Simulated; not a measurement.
TiSiH4O4I4: results and run times by method

TiSiH4O4I4 has 14 atoms, and is taken here as neutral and with spin multiplicity 1. A run at the CCSD(T)/def2-SVP level (199 basis functions) finished in 14 s, on one NVIDIA H100 GPU and 4 threads of an AMD EPYC 7R13 (Zen 3).

Neighbour distances include: Ti–I 2.55 to 2.70 Å, Ti–Si 3.04 Å, Ti–O 2.29 Å, Si–O 1.62 to 1.69 Å. Single points, computed with an electronic-structure code. Settings: core potential. Hardware for each run: one NVIDIA H100 GPU and 4 threads of an AMD EPYC 7R13 (Zen 3).

Method     Basis                     Energy (hartree)  Dipole (D)  Wall time  Notes
LDA        def2-TZVPP                −2626.78124       4.49        4.6 s      also forces
PBE-D4     def2-TZVPP                −2633.02977       4.56        4.8 s      also forces
B97M-V     def2-TZVPP                −2633.29171       4.65        5.9 s      also forces
r²SCAN-D4  def2-TZVPP                −2634.02174       4.79        4.7 s      also forces
B3LYP-D4   def2-TZVPP                −2634.16973       4.76        5.2 s      also forces
PBE0-D4    def2-TZVPP                −2633.15268       4.82        5.2 s      also forces
ωB97M-V    def2-TZVPP                −2633.49003       4.98        8.0 s      also forces
B2PLYP     def2-TZVPP                −2632.60378       –           9.4 s
MP2        def2-TZVPP                −2629.91535       –           8.2 s
CCSD(T)    def2-SVP (199 functions)  −2627.45310       –           14 s

No ratio to PBE-D4/def2-TZVPP is drawn for the higher levels, because of different settings or a GPU on a shared host.

Times are wall-clock times, each measured once on a shared host, where other jobs can slow it. Other jobs may have used the GPU too. The program was a development build of December 2026, and later builds may differ in speed. Unless noted, its times include a search for a lower state from other starts. The results hold for the settings shown, and need not be converged.
